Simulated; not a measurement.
# What HF and r²SCAN cost for C2H8N2Sn

C2H8N2Sn (SMILES CNC[NH][SnH]) has 13 atoms, and is taken here as neutral and with spin multiplicity 1. A run at the r²SCAN-D4/def2-SVP level (122 basis functions) finished in 3.9 s, on 2 threads of an Arm Neoverse V1. Every run below took under ten seconds.

Neighbour distances include: Sn–N 2.04 Å, C–N 1.44 to 1.45 Å, Sn–H 1.84 Å, N–H 1.01 to 1.02 Å. Single points, computed with an electronic-structure code. Each one ran with 2 threads of an Arm Neoverse V1.
- r²SCAN-D4 (def2-SVP, 122 functions; no search from other starts; core potential): 3.9 s; energy −404.62581 hartree, HOMO–LUMO gap 2.59 eV
- HF (STO-3G, 55 functions): 0.58 s; energy −6150.19966 hartree

No cost ratio is given, since the runs differ in settings.

The r²SCAN-D4/def2-SVP run was launched with `dft run input.yaml --threads 2 --pin off --max-ram 5220MiB --events-out events.jsonl --progress --plain --runs-dir runs`.

Times are wall-clock times, each measured once on a host shared with other jobs, which makes it rough. The program was a development build of December 2026, and later builds may differ in speed. Unless noted, its times include a search for a lower state from other starts. Results belong to these settings; their convergence is not shown here.
